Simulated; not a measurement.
# GaHOCl2: results and run times by method

GaHOCl2 has 5 atoms, and is taken here as neutral and with spin multiplicity 3, which need not be its ground state. A run at the PBE0-D4/def2-TZVP level (159 basis functions) finished in 11 s, on 4 threads of an Arm Neoverse V1. Every run below took under a minute.

Neighbour distances: Ga–Cl 2.12 to 2.13 Å, Ga–O 1.76 Å, O–H 0.96 Å. Single points, run with an electronic-structure code. Settings: def2-TZVP (159 functions); unrestricted; no search from other starts. Hardware for each run: 4 threads of an Arm Neoverse V1.

| Method | Energy (hartree) | Wall time | Notes |
| --- | --- | --- | --- |
| PBE-D4 | −2920.35122 | 3.8 s | started from an earlier run |
| r²SCAN-D4 | −2920.97651 | 14 s | started from an earlier run |
| PBE0-D4 | −2920.43623 | 11 s |  |

No ratio to PBE-D4 is drawn for r²SCAN-D4 or PBE0-D4, because of different settings or a start from an earlier run.

The PBE0-D4 run was launched with `dft run in.yaml --threads 4 --pin off --events-out ev --progress --plain --max-ram 3916MiB`.

Each time is the wall time of a single run on a host shared with other jobs, which makes it rough. The times of the program are those of a development build of December 2026. The results hold for the settings shown, and need not be converged.
